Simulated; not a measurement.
# C3H7GeN3 at 2 levels of theory: results, times and hardware

C3H7GeN3 (SMILES Cc1cn[n]([GeH3])n1) has 14 atoms, and is taken here as neutral and with spin multiplicity 1. A run at the r²SCAN-D4/def2-SVP level (151 basis functions) needed 2.6 s, on 4 threads of an Arm Neoverse V1. Every run below took under ten seconds.

Neighbour distances include: Ge–N 1.83 Å, N–N 1.32 Å, C–N 1.32 to 1.33 Å, C–C 1.40 to 1.48 Å. Single points, computed with an electronic-structure code. Hardware for each run: 4 threads of an Arm Neoverse V1.

| Method | Basis | Energy (hartree) | Wall time | Notes |
| --- | --- | --- | --- | --- |
| r²SCAN-D4 | def2-SVP (151 functions) | −2359.12863 | 2.6 s | no search from other starts |
| HF | STO-3G (55 functions) | −2329.28413 | 0.28 s |  |

No cost ratio is given, since the runs differ in settings.

The r²SCAN-D4/def2-SVP run was launched with `dft run input.yaml --threads 4 --pin off --max-ram 7830MiB --events-out events.jsonl --progress --plain --runs-dir runs`.

Each time is the wall time of a single run on a shared host, where other jobs can slow it. The program was a development build of December 2026, and later builds may differ in speed. Unless noted, its times include a search for a lower state from other starts. Results belong to these settings; their convergence is not shown here.
